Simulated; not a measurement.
C53H42N2O4 at 3 levels of theory: results, times and hardware

C53H42N2O4 has 101 atoms, and is taken here with a charge of −1 and with spin multiplicity 2. A run at the PBE0-D4/def2-SVP level (1036 basis functions) needed 19 s, on one NVIDIA H100 GPU and 10 threads of an AMD EPYC 7R13 (Zen 3). Every run below took under a minute.

Neighbour distances: C–O 1.36 to 1.41 Å, C–N 1.41 to 1.42 Å, C–C 1.39 to 1.53 Å, C–H 1.10 to 1.11 Å. Single points, run with an electronic-structure code. Settings: def2-SVP (1036 functions); unrestricted; no search from other starts; density fitting. Each run used one NVIDIA H100 GPU and 10 threads of an AMD EPYC 7R13 (Zen 3).

Method    Energy (hartree)  Wall time  Notes
PBE-D4    −2450.73086       11 s       started from an earlier run
BHLYP-D4  −2452.23259       18 s       started from an earlier run
PBE0-D4   −2450.89200       19 s

No ratio to PBE-D4 is drawn for BHLYP-D4 or PBE0-D4, because of different settings or a start from an earlier run. The highest filled level lies above zero in at least one run, where the extra charge is then held only by the finite basis.

The PBE0-D4 run was launched with:
    dft run in.yaml --threads 10 --pin off --events-out ev --progress --plain --max-ram 110592MiB --backend cuda --devices 0, --max-vram 75GiB

Times are wall-clock times, each measured once on a host shared with other jobs, which makes it rough. The times of the program are those of a development build of December 2026. The results hold for the settings shown, and need not be converged.
